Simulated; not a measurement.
# CH6LiSbSi at 2 levels of theory: results, times and hardware

CH6LiSbSi has 10 atoms, and is taken here as neutral and with spin multiplicity 1. A run at the r²SCAN-D4/def2-SVP level (97 basis functions) took 3.3 s, on 2 threads of an Arm Neoverse V2.

Neighbour distances include: C–Sb 2.18 Å, Li–Sb 2.73 Å, Si–C 1.87 Å, Li–Si 2.64 Å. Single points, run with an electronic-structure code. Hardware for each run: 2 threads of an Arm Neoverse V2.

| Method | Basis | Energy (hartree) | Wall time | Notes |
| --- | --- | --- | --- | --- |
| r²SCAN-D4 | def2-SVP (97 functions) | −578.76045 | 3.3 s | no search from other starts; core potential |
| HF | STO-3G (52 functions) | −6585.14846 | 0.62 s |  |

No ratio is drawn from the two times, since the runs differ in settings.

The r²SCAN-D4/def2-SVP run was launched with `dft run input.yaml --threads 2 --pin off --max-ram 4350MiB --events-out events.jsonl --progress --plain --runs-dir runs`.

Each time is the wall time of a single run on a shared host, where other jobs can slow it. The program was a development build of December 2026, and later builds may differ in speed. Unless noted, its times include a search for a lower state from other starts. Results belong to these settings; their convergence is not shown here.
